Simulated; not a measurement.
# Timings for B3: PBE, CCSD(T) and more

B3 has 3 atoms, and is taken here as neutral and with spin multiplicity 6, which need not be its ground state. A run at the CCSD(T)/def2-QZVPP level (171 basis functions) finished in 7.5 s, on 4 threads of an Arm Neoverse V2.

Neighbour distances: B–B 1.52 Å. Single points, computed with an electronic-structure code.

| Method | Basis | Energy (hartree) | Correlation energy (hartree) | Wall time | Hardware | Notes |
| --- | --- | --- | --- | --- | --- | --- |
| PBE | cc-pVDZ (42 functions) | −74.06014 | – | 0.93 s | 1 thread, Arm Neoverse V1 | unrestricted |
| B97M-V | cc-pVDZ (42 functions) | −74.22586 | – | 4.0 s | 1 thread, Arm Neoverse V1 | unrestricted |
| r²SCAN | cc-pVDZ (42 functions) | −74.14796 | – | 2.7 s | 1 thread, Arm Neoverse V1 | unrestricted; also forces |
| HF | cc-pVDZ (42 functions) | −73.78004 | – | 0.24 s | 1 thread, Arm Neoverse V1 | unrestricted |
| B3LYP | cc-pVDZ (42 functions) | −74.18684 | – | 1.1 s | 1 thread, Arm Neoverse V1 | unrestricted |
| HSE06 | cc-pVDZ (42 functions) | −74.07512 | – | 1.3 s | 1 thread, Arm Neoverse V1 | unrestricted |
| ωB97M-V | cc-pVDZ (42 functions) | −74.14194 | – | 3.5 s | 1 thread, Arm Neoverse V1 | unrestricted; also forces |
| B2PLYP | cc-pVDZ (42 functions) | −74.08866 | – | 0.99 s | 1 thread, Arm Neoverse V1 | 3 frozen orbitals; unrestricted |
| MP2 | STO-3G (15 functions) | −72.80753 | −0.05275 | 0.12 s | 1 thread, Arm Neoverse V1 | 3 frozen orbitals; unrestricted; no search from other starts; also forces |
| RPA@PBE | cc-pVDZ (42 functions) | −74.04231 | −0.27981 | 1.2 s | 1 thread, Arm Neoverse V1 | 3 frozen orbitals; unrestricted |
| CCSD(T) | cc-pVDZ (42 functions) | −73.93725 | −0.15721 | 2.2 s | 1 thread, Arm Neoverse V1 | 3 frozen orbitals; unrestricted; also forces |
| CCSD(T) | def2-TZVPP (93 functions) | −73.98438 | −0.19003 | 3.0 s | 1 × NVIDIA H100 + 2 threads, AMD EPYC 7R13 (Zen 3) | 3 frozen orbitals; unrestricted |
| CCSD(T) | def2-QZVPP (171 functions) | −73.99694 | −0.20009 | 7.5 s | 4 threads, Arm Neoverse V2 | 3 frozen orbitals; unrestricted |
| CCSDT | cc-pVDZ (42 functions) | −73.93879 | −0.16065 | 72 s | 1 thread, Arm Neoverse V1 | 3 frozen orbitals; restricted open-shell; also forces |
| CCSDT(Q) | cc-pVDZ (42 functions) | −73.93917 | −0.15913 | 13 s | 1 thread, Arm Neoverse V1 | 3 frozen orbitals; unrestricted |

No ratio to PBE/cc-pVDZ is drawn for the higher levels, because of different hardware or settings or searches for a lower state. CCSDT(Q)/cc-pVDZ lies 1.92 millihartree below CCSD(T)/cc-pVDZ.

The CCSD(T)/def2-QZVPP run was launched with `dft run in.yaml --threads 4 --pin off --events-out ev --progress --plain --max-ram 9574MiB`.

Times are wall-clock times, each measured once on a shared host, where other jobs can slow it. Other jobs may have used the GPU too. The times of the program are those of a development build of December 2026. Unless noted, its times include a search for a lower state from other starts. The results hold for the settings shown, and need not be converged.
